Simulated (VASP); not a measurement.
# Cd3O2 at 2 levels of theory: results, times and hardware

The system is a crystal of composition Cd3O2. A run at the r²SCAN level (10 atoms, 10×10×2 k mesh) needed 27 min in VASP, with 1 MPI rank on an Intel Xeon.

Cell: 10 atoms, space group P4/nmm, edges of 3.300, 3.300 and 15.730 Å, angles of 90°, 17.13 Å³ per atom. Single points with forces and stress, run with VASP 6.6.1. Settings: a 10×10×2 k mesh; no spin polarisation.
- PBE (plane waves to 600 eV with PAW (Cd, O); also fields on a grid): 7.2 min with 1 MPI rank on an AMD EPYC (Zen 5); no gap, pressure 0.7 GPa, largest force 0.045 eV/Å
- r²SCAN (plane waves to 660 eV with PAW (Cd, O)): 27 min with 1 MPI rank on an Intel Xeon; no gap, pressure −3.0 GPa, largest force 0.085 eV/Å

No cost ratio is given, since the runs differ in hardware and settings. The time of r²SCAN includes a first step with PBE, which took 8.0 min.

Each step of the r²SCAN run was launched with `mpirun -np 1 vasp_std > vasp.out`.

Each time is the wall time of a single run on a shared host, where other jobs can slow it. Results belong to these settings; their convergence is not shown here.
